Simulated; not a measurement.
# C4H6O2Si at 2 levels of theory: results, times and hardware

C4H6O2Si (SMILES C#CC(=C)O[SiH2]O) has 13 atoms, and is taken here as neutral and with spin multiplicity 1. A run at the r²SCAN-D4/def2-SVP level (132 basis functions) needed 1.4 s, on 4 threads of an Arm Neoverse V2.

Neighbour distances include: Si–O 1.62 to 1.64 Å, C–O 1.35 Å, C–C 1.20 to 1.42 Å, Si–H 1.46 Å. Single points, run with an electronic-structure code. Hardware for each run: 4 threads of an Arm Neoverse V2.

| Method | Basis | Energy (hartree) | Wall time | Notes |
| --- | --- | --- | --- | --- |
| r²SCAN-D4 | def2-SVP (132 functions) | −595.43028 | 1.4 s | no search from other starts |
| HF | STO-3G (45 functions) | −586.29557 | 0.16 s |  |

No ratio is drawn from the two times, since the runs differ in settings.

The r²SCAN-D4/def2-SVP run was launched with `dft run input.yaml --threads 4 --pin off --max-ram 7830MiB --events-out events.jsonl --progress --plain --runs-dir runs`.

Each time is the wall time of a single run on a shared host, where other jobs can slow it. The program was a development build of December 2026, and later builds may differ in speed. Unless noted, its times include a search for a lower state from other starts. The results hold for the settings shown, and need not be converged.
